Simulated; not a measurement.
# C5H5BFP at 3 levels of theory: results, times and hardware

C5H5BFP (SMILES Bc1cpcc(F)c1) has 13 atoms, and is taken here as neutral and with spin multiplicity 1. A run at the CCSD(T)/def2-SVP level (141 basis functions) needed 39 s, on 2 threads of an Intel Xeon Platinum 8259CL (Cascade Lake). Every run below took under a minute.

Neighbour distances include: C–P 1.75 to 1.76 Å, C–F 1.35 Å, C–C 1.40 to 1.42 Å, B–C 1.55 Å. Single points, run with an electronic-structure code. Each run used 2 threads of an Intel Xeon Platinum 8259CL (Cascade Lake).

| Method | Basis | Energy (hartree) | Correlation energy (hartree) | Wall time | Notes |
| --- | --- | --- | --- | --- | --- |
| MP2 | def2-TZVPP (329 functions) | −658.47415 | −1.27089 | 24 s | 12 frozen orbitals |
| CCSD(T) | def2-SVP (141 functions) | −657.83968 | −1.11606 | 39 s | 12 frozen orbitals |

No ratio is drawn from the two times, since the runs differ in settings.

Another geometry was used too. Neighbour distances include: C–P 1.73 Å, C–F 1.36 Å, C–C 1.38 to 1.40 Å, B–C 1.55 Å. Single point, run with an electronic-structure code. Settings: def2-SVP (141 functions); no search from other starts. r²SCAN-D4 took 3.0 s on 2 threads of an Intel Xeon Platinum 8259CL (Cascade Lake). Result: energy −659.00712 hartree, HOMO–LUMO gap 3.50 eV.

The CCSD(T)/def2-SVP run was launched with `dft run input.yaml --threads 2 --pin off --max-ram 5220MiB --events-out events.jsonl --progress --plain --runs-dir runs`.

Times are wall-clock times, each measured once on a shared host, where other jobs can slow it. The program was a development build of December 2026, and later builds may differ in speed. Unless noted, its times include a search for a lower state from other starts. The results hold for the settings shown, and need not be converged.
